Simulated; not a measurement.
# SiAsH7 at 11 levels of theory: results, times and hardware

SiAsH7 (SMILES [AsH3].[SiH4]) has 9 atoms, and is taken here as neutral and with spin multiplicity 1. A run at the CCSD(T)/def2-TZVPPD level (221 basis functions) needed 67 s, on 4 threads of an Arm Neoverse V1. Every run below took under five minutes.

Neighbour distances: As–H 1.52 Å, Si–H 1.48 to 1.49 Å. No bond of normal length joins SiH4 and AsH3, which come within 3.03 Å. Single points, run with an electronic-structure code. Each one ran with 4 threads of an Arm Neoverse V1.

| Method | Basis | Energy (hartree) | Correlation energy (hartree) | HOMO–LUMO gap (eV) | Wall time | Notes |
| --- | --- | --- | --- | --- | --- | --- |
| PBE-D4 | def2-TZVPPD (221 functions) | −2529.04471 | – | – | 1.6 s |  |
| revPBE-D4 | def2-TZVPPD (221 functions) | −2529.32377 | – | – | 1.6 s |  |
| B97M-V | def2-TZVPPD (221 functions) | −2529.06335 | – | – | 6.0 s |  |
| r²SCAN-D4 | def2-TZVPPD (221 functions) | −2529.50670 | – | – | 3.0 s |  |
| HF | STO-3G (34 functions) | −2498.91583 | – | – | 0.10 s |  |
| B3LYP-D4 | def2-TZVPPD (221 functions) | −2529.63537 | – | – | 2.2 s |  |
| HSE06-D4 | def2-TZVPPD (221 functions) | −2529.14055 | – | – | 2.4 s |  |
| PBE0-D4 | def2-TZVPPD (221 functions) | −2529.14703 | – | 7.85 | 2.7 s |  |
| B2PLYP | def2-TZVPPD (221 functions) | −2529.04539 | – | – | 3.7 s | 14 frozen orbitals |
| MP2 | def2-QZVPPD (402 functions) | −2527.97052 | −0.72715 | – | 13 s | 14 frozen orbitals |
| CCSD(T) | def2-TZVPPD (221 functions) | −2527.68635 | −0.49748 | – | 67 s | 14 frozen orbitals |

On like hardware and at like settings, PBE0-D4/def2-TZVPPD took about 1.8 times as long as PBE-D4/def2-TZVPPD, B2PLYP/def2-TZVPPD about 2.4 times and CCSD(T)/def2-TZVPPD about 43 times. No ratio to PBE-D4/def2-TZVPPD is drawn for MP2/def2-QZVPPD, since the runs differ in settings.

The CCSD(T)/def2-TZVPPD run was launched with `dft run in.yaml --threads 4 --pin off --events-out ev --progress --plain --max-ram 9574MiB`.

Each time is the wall time of a single run on a host shared with other jobs, which makes it rough. The times of the program are those of a development build of December 2026. Unless noted, its times include a search for a lower state from other starts. Results belong to these settings; their convergence is not shown here.
